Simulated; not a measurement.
# Timings for C3H8AlClO: r²SCAN, CCSD(T) and more

C3H8AlClO has 14 atoms, and is taken here as neutral and with spin multiplicity 1. A run at the CCSD(T)/def2-SVP level (132 basis functions) finished in 27 s, on 2 threads of an Arm Neoverse V1.

Neighbour distances include: Al–Cl 2.14 Å, Al–O 1.94 Å, Al–C 1.94 to 1.95 Å, C–O 1.42 to 1.52 Å. Single points, run with an electronic-structure code. Hardware for each run: 2 threads of an Arm Neoverse V1.

| Method | Basis | Energy (hartree) | Correlation energy (hartree) | Wall time | Notes |
| --- | --- | --- | --- | --- | --- |
| MP2 | def2-TZVPP (320 functions) | −895.73712 | −1.02990 | 13 s | 14 frozen orbitals |
| CCSD(T) | def2-SVP (132 functions) | −895.14093 | −0.89629 | 27 s | 14 frozen orbitals |

No ratio is drawn from the two times, since the runs differ in settings.

Another geometry was used too. Neighbour distances include: Al–Cl 2.04 Å, Al–O 1.88 Å, Al–C 1.99 to 2.00 Å, C–O 1.41 to 1.48 Å. Single point, computed with an electronic-structure code. Settings: def2-SVP (132 functions); no search from other starts. r²SCAN-D4 took 3.3 s on 2 threads of an Arm Neoverse V1. Result: energy −896.51377 hartree, HOMO–LUMO gap 6.69 eV.

The CCSD(T)/def2-SVP run was launched with `dft run input.yaml --threads 2 --pin off --max-ram 5220MiB --events-out events.jsonl --progress --plain --runs-dir runs`.

Times are wall-clock times, each measured once on a host shared with other jobs, which makes it rough. The program was a development build of December 2026, and later builds may differ in speed. Unless noted, its times include a search for a lower state from other starts. Results belong to these settings; their convergence is not shown here.
